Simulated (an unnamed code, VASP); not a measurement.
# The cost of calculations on ZrSe3

The system is a crystal of composition ZrSe3. A relaxation of cell and atoms at the r²SCAN+rVV10 level (8 atoms, 4×4×4 k mesh) took 3.0 h in VASP, with 1 MPI rank on a virtual AMD Turin.

Starting cell: 8 atoms, space group Cmme, edges of 5.563, 5.563 and 5.929 Å, angles of 90°, 90° and 107.8°, 21.84 Å³ per atom. Relaxation of cell and atoms, run with VASP 6.6.1. Settings: plane waves to 600 eV with PAW (Se, Zr_sv); a 4×4×4 k mesh; no spin polarisation. r²SCAN+rVV10 took 3.0 h with 1 MPI rank on a virtual AMD Turin. Result: relaxed volume 22.62 Å³/atom, no gap.

The time of r²SCAN+rVV10 includes a first step with PBE, which took 3.3 min. A busy host probably lengthened the run of r²SCAN+rVV10.

Starting cell: 16 atoms, space group P1, edges of 11.265, 5.444 and 5.996 Å, angles of 91°, 89.5° and 107.5°, 21.91 Å³ per atom. Relaxation of cell and atoms, computed with the unnamed code. Settings: plane waves to 420 eV with PAW; a 2×4×4 k mesh; no spin polarisation; PBEsol. Result: relaxed volume 21.85 Å³/atom, no gap.

Each step of the r²SCAN+rVV10 run was launched with `mpirun -np 1 vasp_std > vasp.out`.

Each time is the wall time of a single run on a shared host, where other jobs can slow it. Results belong to these settings; their convergence is not shown here.
